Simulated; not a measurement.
# Timings for FeGa63O96: PBE and r²SCAN

The system is a supercell of composition FeGa63O96 with a charge of −1 per cell. A run at the r²SCAN level (160 atoms, 1×1×1 k mesh) took 20 s, on one NVIDIA H100 GPU and 4 threads of an AMD EPYC 7R13 (Zen 3). Every run below took under a minute.

Cell: 160 atoms, edges of 12.456, 12.333 and 11.754 Å, angles of 90°, 103.7° and 90°, 10.96 Å³ per atom. Single points with forces, computed with an electronic-structure code. Settings: a 1×1×1 k mesh; spin-polarised; total moment held. Hardware for each run: one NVIDIA H100 GPU and 4 threads of an AMD EPYC 7R13 (Zen 3).

| Method | Basis | Gap (eV) | Largest force (eV/Å) | Net moment (μB) | Wall time | Notes |
| --- | --- | --- | --- | --- | --- | --- |
| PBE | PAW (an earlier set), 420 eV | 0.02 | 0.007 | 2.00 | 6.5 s | started from an earlier run |
| r²SCAN | PAW (an earlier set), 500 eV | 0.03 | – | 2.00 | 20 s |  |

No cost ratio is given, since the runs differ in settings.

Times are wall-clock times, each measured once on a host shared with other jobs, which makes it rough. Other jobs may have used the GPU too. The times of the program are those of a development build of December 2026. With spin, its times can include a search for a lower state. Gaps lie between the cell's highest filled and lowest empty level on the k mesh. Some runs may not have reached the lowest state. Results belong to these settings; their convergence is not shown here.
